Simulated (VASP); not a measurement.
# The cost of calculations on SrCdSiSe4

The system is a crystal of composition SrCdSiSe4. A run at the r²SCAN level (14 atoms, 3×5×5 k mesh) needed 27 min in VASP, with 1 MPI rank on an Intel Xeon.

Cell: 14 atoms, space group Ama2, edges of 10.773, 6.280 and 6.280 Å, angles of 115.8°, 90° and 90°, 27.32 Å³ per atom. Single point with forces and stress, computed with VASP 6.6.1. Settings: plane waves to 500 eV with PAW (Cd, Se, Si, Sr_sv); a 3×5×5 k mesh; no spin polarisation. PBE took 7.6 min with 1 MPI rank on an AMD EPYC (Zen 5). Result: gap 2.25 eV, pressure 3.3 GPa, largest force 1.051 eV/Å.

The forces show that the atoms are well away from equilibrium.

Another cell: 14 atoms, space group Ama2, edges of 10.700, 6.237 and 6.237 Å, angles of 115.8°, 90° and 90°, 26.77 Å³ per atom. Single point with forces, stress and fields on a grid, run with VASP 6.6.1. Settings: plane waves to 550 eV with PAW (Cd, Se, Si, Sr_sv); a 3×5×5 k mesh; no spin polarisation. r²SCAN took 27 min with 1 MPI rank on an Intel Xeon. Result: gap 2.85 eV, pressure 3.4 GPa, largest force 1.003 eV/Å.

The forces show that the atoms are well away from equilibrium. The time of r²SCAN includes a first step with PBE, which took 7.8 min.

Each step of the r²SCAN run was launched with `mpirun -np 1 vasp_std > vasp.out`.

Each time is the wall time of a single run on a host shared with other jobs, which makes it rough. Gaps are read on the k mesh, which can miss the band edges. The results hold for the settings shown, and need not be converged.
